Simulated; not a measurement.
# The cost of calculations on CH4AlClSi

CH4AlClSi has 8 atoms, and is taken here with a charge of +1 and with spin multiplicity 2. A run at the CCSD(T)/def2-SVP level (88 basis functions) took 7.5 s, on 2 threads of an Arm Neoverse V2. Every run below took under five minutes.

Neighbour distances include: Al–Cl 2.04 Å, Al–Si 2.57 Å, Si–C 1.87 Å, Al–C 1.95 Å. Single points, computed with an electronic-structure code. Settings: unrestricted. Each run used 2 threads of an Arm Neoverse V2.
- MP2 (def2-TZVPP, 213 functions; 16 frozen orbitals): 5.7 s; energy −1030.88468 hartree, correlation energy −0.51625 hartree
- CCSD(T) (def2-SVP, 88 functions; 16 frozen orbitals): 7.5 s; energy −1030.43826 hartree, correlation energy −0.46289 hartree

No cost ratio is given, since the runs differ in settings.

Another geometry was used too. Neighbour distances include: Al–Cl 2.09 Å, Al–Si 2.31 Å, Si–C 1.94 Å, Al–C 1.93 Å. Single point, computed with an electronic-structure code. Settings: cc-pVTZ (188 functions); unrestricted. ωB97M-V took 2.7 min on 2 threads of an Arm Neoverse V1. Result: energy −1032.31633 hartree.

Another geometry was used too. Neighbour distances include: Al–Cl 1.99 Å, Al–Si 2.58 Å, Si–C 1.94 Å, Al–C 2.02 Å. Single point, computed with an electronic-structure code. Settings: def2-SVP (88 functions); unrestricted; no search from other starts. r²SCAN-D4 took 3.3 s on 2 threads of an Arm Neoverse V2. Result: energy −1031.92400 hartree.

The CCSD(T)/def2-SVP run was launched with `dft run input.yaml --threads 2 --pin off --max-ram 4350MiB --events-out events.jsonl --progress --plain --runs-dir runs`.

Each time is the wall time of a single run on a shared host, where other jobs can slow it. The times of the program are those of a development build of December 2026. Unless noted, its times include a search for a lower state from other starts. The results hold for the settings shown, and need not be converged.
